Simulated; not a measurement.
# Timings for Zn5Te4: PBE, PBE0 and more

Zn5Te4 has 9 atoms, and is taken here as neutral and with spin multiplicity 5, which need not be its ground state. A run at the PBE0-D4/def2-SVP level (259 basis functions) finished in 98 s, on 4 threads of an Intel Xeon at 2.5 GHz, building on an earlier run. Every run below took under five minutes.

Neighbour distances: Zn–Te 2.51 to 3.22 Å, Zn–Zn 2.47 to 2.81 Å. Single points, run with an electronic-structure code. Settings: def2-SVP (259 functions); unrestricted; no search from other starts; core potential; started from an earlier run. Each one ran with 4 threads of an Intel Xeon at 2.5 GHz.
- PBE-D4: 26 s; energy −9966.65001 hartree
- r²SCAN-D4: 91 s; energy −9968.38325 hartree
- PBE0-D4: 98 s; energy −9966.84248 hartree

No ratio to PBE-D4 is drawn for r²SCAN-D4 or PBE0-D4, because of a start from an earlier run.

The PBE0-D4 run was launched with `dft run in.yaml --threads 4 --pin off --events-out ev --progress --plain --max-ram 6963MiB`.

Each time is the wall time of a single run on a host shared with other jobs, which makes it rough. The program was a development build of December 2026, and later builds may differ in speed. The results hold for the settings shown, and need not be converged.
